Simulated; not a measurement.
# SnO2: results and run times by method

The system is a crystal of composition SnO2. A relaxation of cell and atoms at the r²SCAN level (12 atoms, 6×6×6 k mesh) needed 2.3 min, on 2 threads of an Intel Xeon at 2.5 GHz (Skylake/Cascade Lake). Every run below took under five minutes.

Starting cell: 12 atoms, space group Fd-3m, edges of 6.397 Å, angles of 60°, 15.43 Å³ per atom. Relaxations of cell and atoms, computed with an electronic-structure code. Settings: no spin polarisation.
- LDA (plane waves to 420 eV with PAW (an earlier set); 4×4×4 mesh): 6.4 s on 4 threads of an AMD EPYC 7R43 (Zen 3); relaxed volume 14.55 Å³/atom, gap 2.04 eV
- PBE (plane waves to 420 eV with PAW (an earlier set); 6×6×6 mesh): 31 s on 4 threads of an Arm Neoverse N1; relaxed volume 15.41 Å³/atom, gap 1.85 eV
- r²SCAN (plane waves to 500 eV with PAW; 6×6×6 mesh): 2.3 min on 2 threads of an Intel Xeon at 2.5 GHz (Skylake/Cascade Lake); relaxed volume 14.81 Å³/atom, gap 2.64 eV

No ratio to PBE is drawn for r²SCAN, since the runs differ in hardware and settings.

The r²SCAN run was launched with `dft run input.yaml --threads 2 --pin off --max-ram 5120MiB --backend cpu --events-out ev --progress --plain --runs-dir out`.

Times are wall-clock times, each measured once on a host shared with other jobs, which makes it rough. The times of the program are those of a development build of December 2026. Gaps are read on the k mesh, which can miss the band edges. The results hold for the settings shown, and need not be converged.
